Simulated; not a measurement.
# CH2BGaN: results and run times by method

CH2BGaN has 6 atoms, and is taken here as neutral and with spin multiplicity 2. A run at the r²SCAN-D4/def2-SVP level (84 basis functions) needed 2.6 s, on 2 threads of an Intel Xeon at 2.7 GHz. Every run below took under ten seconds.

Neighbour distances include: Ga–N 2.08 Å, Ga–C 2.23 Å, C–N 1.26 Å, B–N 1.53 Å. Single points, computed with an electronic-structure code. Settings: unrestricted. Each run used 2 threads of an Intel Xeon at 2.7 GHz.
- r²SCAN-D4 (def2-SVP, 84 functions; no search from other starts): 2.6 s; energy −2043.25118 hartree
- HF (STO-3G, 35 functions): 6.3 s; energy −2017.54093 hartree

No cost ratio is given, since the runs differ in settings. ⟨S²⟩ of the unrestricted determinant reaches 1.12, against 0.75 for a pure spin state.

The r²SCAN-D4/def2-SVP run was launched with `dft run input.yaml --threads 2 --pin off --max-ram 4350MiB --events-out events.jsonl --progress --plain --runs-dir runs`.

Each time is the wall time of a single run on a host shared with other jobs, which makes it rough. The times of the program are those of a development build of December 2026. Unless noted, its times include a search for a lower state from other starts. The results hold for the settings shown, and need not be converged.
